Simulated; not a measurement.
How long does r²SCAN take for Nb3S5?

The system is a periodic cell of composition Nb3S5. A relaxation of cell and atoms at the r²SCAN level (16 atoms, 6×6×6 k mesh) took 6.9 min, on 8 threads of an Arm Neoverse V2.

Starting cell: 16 atoms, space group P1, edges of 5.861, 7.170 and 7.943 Å, angles of 107.9°, 97.2° and 105.7°, 18.61 Å³ per atom. Relaxations of cell and atoms, computed with an electronic-structure code. Settings: a 6×6×6 k mesh; no spin polarisation.

Method  Basis        Relaxed volume (Å³/atom)  Gap (eV)  Wall time  Hardware
PBE     PAW, 420 eV  18.48                     none      25 min     4 threads, AMD EPYC (Zen 3)
r²SCAN  PAW, 500 eV  18.41                     none      6.9 min    8 threads, Arm Neoverse V2

No cost ratio is given, since the runs differ in hardware and settings.

The r²SCAN run was launched with:
    dft run input.yaml --threads 8 --pin off --max-ram 20480MiB --backend cpu --events-out ev --progress --plain --runs-dir out

Times are wall-clock times, each measured once on a shared host, where other jobs can slow it. The program was a development build of December 2026, and later builds may differ in speed. The results hold for the settings shown, and need not be converged.
